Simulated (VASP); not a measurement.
# The cost of calculations on AuAg2Sn2

The system is a crystal of composition AuAg2Sn2. A run at the r²SCAN level (5 atoms, 4×4×4 k mesh) needed 2.7 min in VASP, with 1 MPI rank on an Intel Xeon Platinum 8259CL (Cascade Lake). Every run below took under ten minutes.

Cell: 5 atoms, space group I4/mmm, edges of 4.465, 4.465 and 6.436 Å, angles of 69.7°, 69.7° and 90°, 22.36 Å³ per atom. Single points with forces and stress, run with VASP 6.6.1. Settings: plane waves to 520 eV with PAW (Ag, Au, Sn_d); no spin polarisation. Each one ran with 1 MPI rank on an Intel Xeon Platinum 8259CL (Cascade Lake).
- RPBE (4×4×4 mesh): 50 s; no gap, pressure 9.5 GPa, largest force 0.793 eV/Å
- r²SCAN (4×4×4 mesh): 2.7 min; no gap, pressure 5.0 GPa, largest force 0.684 eV/Å
- r²SCAN (8×8×8 mesh): 9.2 min; no gap, pressure 4.9 GPa, largest force 0.624 eV/Å

At the same numerical settings on the same kind of machine, r²SCAN (4×4×4 mesh) took about 3.2 times as long as RPBE. No ratio to RPBE is drawn for r²SCAN (8×8×8 mesh), since the runs differ in settings. The forces show that the atoms are well away from equilibrium. The times of r²SCAN (4×4×4 mesh) and r²SCAN (8×8×8 mesh) include a first step with PBE, which took 45 s and 2.4 min.

Each step of the r²SCAN (4×4×4 mesh) run was launched with `mpirun -np 1 vasp_std > vasp.out`.

Times are wall-clock times, each measured once on a shared host, where other jobs can slow it. The results hold for the settings shown, and need not be converged.
